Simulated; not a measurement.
# Timings for C4H2FNO3: HF and r²SCAN

C4H2FNO3 (SMILES O=COc1ncoc1F) has 11 atoms, and is taken here as neutral and with spin multiplicity 1. A run at the r²SCAN-D4/def2-SVP level (136 basis functions) finished in 1.9 s, on 4 threads of an Arm Neoverse V1.

Neighbour distances include: C–F 1.32 Å, C–O 1.19 to 1.36 Å, C–N 1.29 to 1.36 Å, C–C 1.37 Å. Single points, computed with an electronic-structure code. Each run used 4 threads of an Arm Neoverse V1.
- r²SCAN-D4 (def2-SVP, 136 functions; no search from other starts): 1.9 s; energy −533.18901 hartree
- HF (STO-3G, 47 functions): 0.20 s; energy −524.03678 hartree

No ratio is drawn from the two times, since the runs differ in settings.

The r²SCAN-D4/def2-SVP run was launched with `dft run input.yaml --threads 4 --pin off --max-ram 7830MiB --events-out events.jsonl --progress --plain --runs-dir runs`.

Each time is the wall time of a single run on a host shared with other jobs, which makes it rough. The program was a development build of December 2026, and later builds may differ in speed. Unless noted, its times include a search for a lower state from other starts. The results hold for the settings shown, and need not be converged.
